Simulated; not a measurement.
# How long does PBE0 take for Cd13H30Se13?

Cd13H30Se13 has 56 atoms, and is taken here as neutral and with spin multiplicity 1. A run at the PBE0-D4/def2-TZVP level (1324 basis functions) took 26 s, on one NVIDIA H100 GPU and 11 threads of an AMD EPYC 7R13 (Zen 3), building on an earlier run. Every run below took under a minute.

Neighbour distances: Cd–Cd 3.27 Å, Cd–Se 2.62 to 3.17 Å, Cd–H 1.67 to 2.02 Å, Se–H 1.47 to 1.48 Å. Single points, computed with an electronic-structure code. Settings: no search from other starts; density fitting; core potential; started from an earlier run. Each one ran with one NVIDIA H100 GPU and 11 threads of an AMD EPYC 7R13 (Zen 3).

| Method | Basis | Energy (hartree) | HOMO–LUMO gap (eV) | Dipole (D) | Wall time | Notes |
| --- | --- | --- | --- | --- | --- | --- |
| PBE-D4 | def2-TZVP (1324 functions) | −33415.01761 | 3.08 | – | 16 s |  |
| r²SCAN-D4 | def2-SVP (969 functions) | −33416.03581 | 3.52 | 9.39 | 21 s | also forces |
| PBE0-D4 | def2-TZVP (1324 functions) | −33415.92854 | 4.80 | – | 26 s |  |

No ratio to PBE-D4/def2-TZVP is drawn for r²SCAN-D4/def2-SVP or PBE0-D4/def2-TZVP, because of different settings or a start from an earlier run.

The PBE0-D4/def2-TZVP run was launched with `dft run in.yaml --threads 11 --pin off --events-out ev --progress --plain --max-ram 174080MiB --backend cuda --devices 0, --max-vram 75GiB`.

Times are wall-clock times, each measured once on a shared host, where other jobs can slow it. The program was a development build of December 2026, and later builds may differ in speed. Results belong to these settings; their convergence is not shown here.
